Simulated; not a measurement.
# C3H8OSSi at 3 levels of theory: results, times and hardware

C3H8OSSi (SMILES C[SiH](S)CC=O) has 14 atoms, and is taken here as neutral and with spin multiplicity 1. A run at the CCSD(T)/def2-SVP level (132 basis functions) took 8.7 s, on 2 threads of an Intel Xeon 6975P-C (Granite Rapids).

Neighbour distances include: Si–S 2.16 Å, Si–C 1.87 to 1.90 Å, C–O 1.21 Å, C–C 1.50 Å. Single points, run with an electronic-structure code. Each run used 2 threads of an Intel Xeon 6975P-C (Granite Rapids).
- MP2 (def2-TZVPP, 320 functions; 14 frozen orbitals): 7.8 s; energy −880.76950 hartree, correlation energy −1.03847 hartree
- CCSD(T) (def2-SVP, 132 functions; 14 frozen orbitals): 8.7 s; energy −880.18570 hartree, correlation energy −0.92023 hartree

No cost ratio is given, since the runs differ in settings.

Another geometry was used too. Neighbour distances include: Si–S 2.16 Å, Si–C 1.89 to 1.93 Å, C–O 1.20 Å, C–C 1.48 Å. Single point, run with an electronic-structure code. Settings: def2-SVP (132 functions); no search from other starts. r²SCAN-D4 took 1.4 s on 2 threads of an Intel Xeon 6975P-C (Granite Rapids). Result: energy −881.55618 hartree, HOMO–LUMO gap 4.30 eV.

The CCSD(T)/def2-SVP run was launched with `dft run input.yaml --threads 2 --pin off --max-ram 5220MiB --events-out events.jsonl --progress --plain --runs-dir runs`.

Times are wall-clock times, each measured once on a shared host, where other jobs can slow it. The times of the program are those of a development build of December 2026. Unless noted, its times include a search for a lower state from other starts. Results belong to these settings; their convergence is not shown here.
